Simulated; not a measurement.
# What PBEsol and r²SCAN cost for Rb2ZrF6

The system is a crystal of composition Rb2ZrF6. A relaxation of cell and atoms at the r²SCAN+rVV10 level (9 atoms, 6×6×4 k mesh) needed 96 s, on 4 threads of an Arm Neoverse N1.

Starting cell: 9 atoms, space group P-31m, edges of 6.395, 6.395 and 5.113 Å, angles of 90°, 90° and 120°, 20.12 Å³ per atom. Relaxation of cell and atoms, run with an electronic-structure code. Further output: fields on a grid. Settings: plane waves to 500 eV with PAW; a 6×6×4 k mesh; no spin polarisation. r²SCAN+rVV10 took 96 s on 4 threads of an Arm Neoverse N1. Result: relaxed volume 19.78 Å³/atom, gap 7.51 eV.

Starting cell: 9 atoms, space group P-31m, edges of 5.744, 5.744 and 5.390 Å, angles of 90°, 90° and 120°, 17.11 Å³ per atom. Relaxation of cell and atoms, run with an electronic-structure code. Settings: plane waves to 420 eV with PAW; a 6×6×4 k mesh; no spin polarisation. PBEsol took 77 s on 4 threads of an Arm Neoverse N1. Result: relaxed volume 20.12 Å³/atom, gap 6.94 eV.

The r²SCAN+rVV10 run was launched with `dft run input.yaml --threads 4 --pin off --max-ram 4608MiB --backend cpu --events-out ev --progress --plain --runs-dir out`.

Each time is the wall time of a single run on a host shared with other jobs, which makes it rough. The program was a development build of December 2026, and later builds may differ in speed. Gaps are read on the k mesh, which can miss the band edges. Results belong to these settings; their convergence is not shown here.
